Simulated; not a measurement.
# The cost of calculations on In9P9

The system is a slab of composition In9P9. A run at the HSE06 level (18 atoms, 6×4×1 k mesh) finished in 34 s, on one NVIDIA H100 GPU and 2 threads of an AMD EPYC 7R13 (Zen 3). Every run below took under ten minutes.

Cell: 18 atoms, edges of 4.214, 5.960 and 30.857 Å, angles of 90°. Single points, run with an electronic-structure code. Settings: plane waves to 420 eV with PAW (an earlier set); no spin polarisation. Hardware for each run: one NVIDIA H100 GPU and 2 threads of an AMD EPYC 7R13 (Zen 3).

| Method | k mesh | Gap (eV) | Largest force (eV/Å) | Wall time | Notes |
| --- | --- | --- | --- | --- | --- |
| PBE | 10×8×1 | 0.84 | 0.009 | 7.5 s | also forces |
| HSE06 | 6×4×1 | 1.51 | – | 34 s |  |

No cost ratio is given, since the runs differ in settings.

Another structure of this composition, at the start: 18 atoms, edges of 4.162, 5.886 and 30.649 Å, angles of 90°. Relaxation of the atoms, computed with an electronic-structure code. Settings: plane waves to 500 eV with PAW (an earlier set); a 5×4×1 k mesh; no spin polarisation. r²SCAN+rVV10 took 5.3 min on 4 threads of an Intel Xeon Platinum 8488C (Sapphire Rapids). Result: gap 1.31 eV.

The r²SCAN+rVV10 run was launched with `dft run input.yaml --threads 4 --pin off --max-ram 10240MiB --backend cpu --events-out ev --progress --plain --runs-dir out`.

Times are wall-clock times, each measured once on a shared host, where other jobs can slow it. Other jobs may have used the GPU too. The times of the program are those of a development build of December 2026. Gaps lie between the cell's highest filled and lowest empty level on the k mesh. The results hold for the settings shown, and need not be converged.
